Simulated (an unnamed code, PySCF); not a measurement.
# Timings for C5H10O2: PBE, CCSD(T) and more

C5H10O2 (SMILES CCCC(=O)OC) has 17 atoms, and is taken here as neutral and with spin multiplicity 1. A run at the CCSD(T)/def2-TZVPP level (357 basis functions) needed 10 s in the unnamed code, on one NVIDIA H100 GPU and 2 threads of an AMD EPYC 7R13 (Zen 3).

Neighbour distances: C–O 1.20 to 1.42 Å, C–C 1.50 to 1.52 Å, C–H 1.09 to 1.10 Å. Single points, run with the unnamed code. Hardware for each run: one NVIDIA H100 GPU and 2 threads of an AMD EPYC 7R13 (Zen 3).

| Method | Basis | Energy (hartree) | Correlation energy (hartree) | HOMO–LUMO gap (eV) | Dipole (D) | Wall time | Notes |
| --- | --- | --- | --- | --- | --- | --- | --- |
| PBE-D4 | def2-TZVPP (357 functions) | −346.73720 | – | 5.56 | 1.61 | 3.8 s | also forces |
| r²SCAN-D4 | def2-TZVPP (357 functions) | −346.96347 | – | 6.16 | 1.66 | 3.1 s | also forces |
| B3LYP-D4 | def2-TZVPP (357 functions) | −347.18302 | – | 7.83 | 1.65 | 3.0 s | also forces |
| PBE0-D4 | def2-TZVPP (357 functions) | −346.76341 | – | 8.38 | – | 2.5 s |  |
| ωB97X-V | def2-TZVPP (357 functions) | −347.05135 | – | 13.25 | – | 3.5 s |  |
| B2PLYP | def2-TZVPP (357 functions) | −346.87265 | – | – | – | 3.0 s | 7 frozen orbitals |
| MP2 | def2-QZVPP (699 functions) | −346.46812 | −1.40606 | – | – | 5.5 s | 7 frozen orbitals |
| CCSD(T) | def2-TZVPP (357 functions) | −346.46501 | −1.41888 | – | – | 10 s | 7 frozen orbitals |

No ratio to PBE-D4/def2-TZVPP is drawn for the higher levels, because of different settings or a GPU on a shared host.

Neighbour distances: C–O 1.20 to 1.42 Å, C–C 1.50 to 1.52 Å, C–H 1.09 to 1.10 Å. NMR calculations, run with PySCF 2.14.0 (with in-house routines). Settings: pcSseg-2 (392 functions); density fitting. Each one ran with 2 threads of an Intel Xeon at 2.5 GHz.

| Method | Mean C shielding (ppm) | Mean H shielding (ppm) | HOMO–LUMO gap (eV) |
| --- | --- | --- | --- |
| KT3 | 123.0 | 29.45 | 5.71 |
| ωB97X-D | 123.3 | 29.50 | 12.03 |

With matching settings and hardware, ωB97X-D took about as long as KT3.

The CCSD(T)/def2-TZVPP run was launched with `dft run in.yaml --threads 2 --pin off --events-out ev --progress --plain --max-ram 31744MiB --backend cuda --devices 0, --max-vram 18GiB`.

Each time is the wall time of a single run on a host shared with other jobs, which makes it rough. Other jobs may have used the GPU too. The times of the unnamed code are those of a development build of December 2026. Unless noted, its times include a search for a lower state from other starts. The results hold for the settings shown, and need not be converged.
